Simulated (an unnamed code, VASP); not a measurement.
MgBH5 at 2 levels of theory: results, times and hardware

The system is a crystal of composition MgBH5. A relaxation of cell and atoms at the r²SCAN+rVV10 level (7 atoms, 8×8×4 k mesh) took 15 min in VASP, with 1 MPI rank on an Intel Xeon Platinum 8259CL (Cascade Lake).

Starting cell: 7 atoms, space group P4/mmm, edges of 2.742, 2.742 and 5.414 Å, angles of 90°, 5.82 Å³ per atom. Relaxation of cell and atoms, run with VASP 6.6.1. Settings: plane waves to 600 eV with PAW (B, H, Mg); an 8×8×4 k mesh; no spin polarisation. r²SCAN+rVV10 took 15 min with 1 MPI rank on an Intel Xeon Platinum 8259CL (Cascade Lake). Result: relaxed volume 5.95 Å³/atom, no gap.

The time of r²SCAN+rVV10 includes a first step with PBE, which took 15 s.

Starting cell: 7 atoms, edges of 2.731, 2.725 and 5.458 Å, angles of 90.2°, 89.3° and 90.7°, 5.80 Å³ per atom. Relaxation of cell and atoms, computed with the unnamed code. Settings: plane waves to 420 eV with PAW; a 6×6×4 k mesh; no spin polarisation; PBEsol. Result: relaxed volume 8.17 Å³/atom, gap 3.54 eV.

Each step of the r²SCAN+rVV10 run was launched with:
    mpirun -np 1 vasp_std > vasp.out

Times are wall-clock times, each measured once on a host shared with other jobs, which makes it rough. Gaps are read on the k mesh, which can miss the band edges. Results belong to these settings; their convergence is not shown here.
